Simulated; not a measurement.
The cost of calculations on CH4BISi

CH4BISi (SMILES IB1C[SiH2]1) has 8 atoms, and is taken here as neutral and with spin multiplicity 1. A run at the CCSD(T)/def2-TZVPP level (210 basis functions) took 3.0 min, on 2 threads of an Arm Neoverse V1.

Neighbour distances include: B–I 2.09 Å, Si–C 1.97 Å, B–Si 1.92 Å, B–C 1.51 Å. Single points, run with an electronic-structure code. Settings: core potential. Each one ran with 2 threads of an Arm Neoverse V1.

Method        Basis                       Energy (hartree)  Correlation energy (hartree)  HOMO–LUMO gap (eV)  Dipole (D)  Wall time  Notes
LDA           def2-TZVPP (210 functions)  −650.32131        –                             2.76                –           2.0 s
revPBE-D4     def2-TZVPP (210 functions)  −652.54362        –                             2.86                –           3.3 s
B97M-V        def2-TZVPP (210 functions)  −652.48684        –                             3.32                –           15 s
r²SCAN-D4     def2-TZVPP (210 functions)  −652.60924        –                             3.23                1.38        8.0 s      also forces
CAM-B3LYP-D4  def2-TZVPP (210 functions)  −652.52583        –                             7.08                –           6.0 s
HSE06-D4      def2-TZVPP (210 functions)  −652.35904        –                             3.95                –           5.5 s
PBE0-D4       def2-TZVPP (210 functions)  −652.37183        –                             4.72                –           6.0 s
PBE-QIDH      def2-TZVPP (210 functions)  −652.11438        –                             –                   –           9.5 s      11 frozen orbitals
MP2           def2-QZVPP (386 functions)  −651.55756        −1.08275                      –                   –           26 s       11 frozen orbitals
RPA@PBE       def2-TZVPP (210 functions)  −651.72031        −1.30458                      –                   –           8.5 s      11 frozen orbitals
CCSD(T)       def2-TZVPP (210 functions)  −651.38136        −0.91917                      –                   –           3.0 min    11 frozen orbitals

On like hardware and at like settings, PBE-QIDH/def2-TZVPP took about 4.9 times as long as LDA/def2-TZVPP, RPA@PBE/def2-TZVPP about 4.3 times and CCSD(T)/def2-TZVPP about 91 times. No ratio to LDA/def2-TZVPP is drawn for r²SCAN-D4/def2-TZVPP or MP2/def2-QZVPP, since the runs differ in settings.

The CCSD(T)/def2-TZVPP run was launched with:
    dft run in.yaml --threads 2 --pin off --events-out ev --progress --plain --max-ram 4352MiB

Each time is the wall time of a single run on a host shared with other jobs, which makes it rough. The program was a development build of December 2026, and later builds may differ in speed. Unless noted, its times include a search for a lower state from other starts. Results belong to these settings; their convergence is not shown here.
